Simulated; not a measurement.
# LiH2Se at 11 levels of theory: results, times and hardware

LiH2Se has 4 atoms, and is taken here with a charge of +1 and with spin multiplicity 1. A run at the CCSD(T)/def2-TZVPPD level (113 basis functions) needed 4.5 s, on 2 threads of an Arm Neoverse V2.

Neighbour distances: Li–Se 2.53 Å, Se–H 1.47 Å. Single points, run with an electronic-structure code. Each one ran with 2 threads of an Arm Neoverse V2.

| Method | Basis | Energy (hartree) | Correlation energy (hartree) | HOMO–LUMO gap (eV) | Wall time | Notes |
| --- | --- | --- | --- | --- | --- | --- |
| PBE-D4 | def2-TZVPPD (113 functions) | −2409.68159 | – | – | 0.80 s |  |
| revPBE-D4 | def2-TZVPPD (113 functions) | −2409.87554 | – | – | 0.85 s |  |
| B97M-V | def2-TZVPPD (113 functions) | −2409.65888 | – | – | 3.9 s |  |
| r²SCAN-D4 | def2-TZVPPD (113 functions) | −2410.05401 | – | – | 1.7 s |  |
| HF | STO-3G (25 functions) | −2381.91769 | – | – | 0.10 s |  |
| HSE06-D4 | def2-TZVPPD (113 functions) | −2409.76752 | – | – | 1.1 s |  |
| PBE0-D4 | def2-TZVPPD (113 functions) | −2409.76572 | – | 7.53 | 0.95 s |  |
| ωB97M-V | def2-TZVPPD (113 functions) | −2409.91922 | – | – | 3.9 s |  |
| B2PLYP | def2-TZVPPD (113 functions) | −2409.68429 | – | – | 1.7 s | 9 frozen orbitals |
| MP2 | def2-QZVPPD (199 functions) | −2408.94637 | −0.62154 | – | 2.9 s | 9 frozen orbitals |
| CCSD(T) | def2-TZVPPD (113 functions) | −2408.62367 | −0.34665 | – | 4.5 s | 9 frozen orbitals |

On like hardware and at like settings, ωB97M-V/def2-TZVPPD took about as long as B97M-V/def2-TZVPPD, B2PLYP/def2-TZVPPD about 0.43 times as long and CCSD(T)/def2-TZVPPD about 1.2 times as long. A ratio under one can come from fewer iterations or a quieter host. No ratio to B97M-V/def2-TZVPPD is drawn for PBE0-D4/def2-TZVPPD or MP2/def2-QZVPPD, because of different settings or a very short run.

Neighbour distances at the start: Li–Se 2.56 Å, Se–H 1.49 Å. Geometry optimisations, run with an electronic-structure code. Settings: def2-TZVPD (92 functions).

| Method | Energy (hartree) | Correlation energy (hartree) | Wall time | Hardware |
| --- | --- | --- | --- | --- |
| PBE0-D4 | −2409.76505 | – | 11 s | 1 thread, Arm Neoverse V1 |
| MP2 | −2408.58806 | −0.31144 | 4.5 s | 1 thread, AMD EPYC 9R45 (Zen 5) |

No cost ratio is given, since the runs differ in hardware.

The CCSD(T)/def2-TZVPPD run was launched with `dft run in.yaml --threads 2 --pin off --events-out ev --progress --plain --max-ram 5222MiB`.

Each time is the wall time of a single run on a shared host, where other jobs can slow it. The times of the program are those of a development build of December 2026. Unless noted, its times include a search for a lower state from other starts. Results belong to these settings; their convergence is not shown here.
